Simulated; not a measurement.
# How long does r²SCAN take for C4H4F2S?

C4H4F2S (SMILES CC(=S)C(F)=CF) has 11 atoms, and is taken here as neutral and with spin multiplicity 1. A run at the r²SCAN-D4/def2-SVP level (122 basis functions) finished in 3.0 s, on 2 threads of an Arm Neoverse V1. Every run below took under ten seconds.

Neighbour distances: C–S 1.63 Å, C–F 1.33 to 1.34 Å, C–C 1.34 to 1.49 Å, C–H 1.08 to 1.09 Å. Single points, run with an electronic-structure code. Each one ran with 2 threads of an Arm Neoverse V1.
- r²SCAN-D4 (def2-SVP, 122 functions; no search from other starts): 3.0 s; energy −752.06220 hartree
- HF (STO-3G, 43 functions): 0.38 s; energy −741.11209 hartree

No cost ratio is given, since the runs differ in settings.

The r²SCAN-D4/def2-SVP run was launched with `dft run input.yaml --threads 2 --pin off --max-ram 4350MiB --events-out events.jsonl --progress --plain --runs-dir runs`.

Each time is the wall time of a single run on a shared host, where other jobs can slow it. The times of the program are those of a development build of December 2026. Unless noted, its times include a search for a lower state from other starts. The results hold for the settings shown, and need not be converged.
